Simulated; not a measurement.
# The cost of calculations on TaSi22O48

The system is a supercell of composition TaSi22O48 with a charge of −2 per cell. A run at the HSE06 level (71 atoms, 1×1×1 shifted k mesh) needed 9.2 min, on 7 threads of an Arm Neoverse V2. Every run below took under ten minutes.

Cell: 71 atoms, edges of 9.902, 9.902 and 10.886 Å, angles of 90°, 90° and 120°, 13.02 Å³ per atom. Single points with forces, populations and analysis of states, computed with an electronic-structure code. Settings: a 1×1×1 shifted k mesh; spin-polarised; symmetry off.

| Method | Basis | Gap (eV) | Largest force (eV/Å) | Net moment (μB) | Wall time | Hardware |
| --- | --- | --- | --- | --- | --- | --- |
| PBE | PAW, 420 eV | 1.40 | 0.245 | 1.00 | 4.5 s | 1 × NVIDIA H100 + 4 threads, AMD EPYC 7R13 (Zen 3) |
| r²SCAN | PAW, 500 eV | 2.21 | 0.652 | 1.00 | 9.0 s | 1 × NVIDIA H100 + 4 threads, AMD EPYC 7R13 (Zen 3) |
| HSE06 | PAW, 420 eV | 3.62 | 0.948 | 1.00 | 9.2 min | 7 threads, Arm Neoverse V2 |
| PBE0 | PAW, 420 eV | 4.42 | 0.967 | 1.00 | 35 s | 1 × NVIDIA H100 + 4 threads, AMD EPYC 7R13 (Zen 3) |

No ratio to PBE is drawn for r²SCAN, HSE06 or PBE0, because of different hardware or settings or searches for a lower state. From PBE to HSE06 the gap goes from 1.40 to 3.62 eV.

The HSE06 run was launched with `dft run in.yaml --threads 7 --pin off --max-ram 13300MiB --runs-dir r --events-out ev --progress --plain`.

Times are wall-clock times, each measured once on a shared host, where other jobs can slow it. Other jobs may have used the GPU too. The program was a development build of December 2026, and later builds may differ in speed. With spin, its times can include a search for a lower state. Gaps lie between the cell's highest filled and lowest empty level on the k mesh. The 1×1×1 mesh is coarse, and a denser one would cost more. Results belong to these settings; their convergence is not shown here.
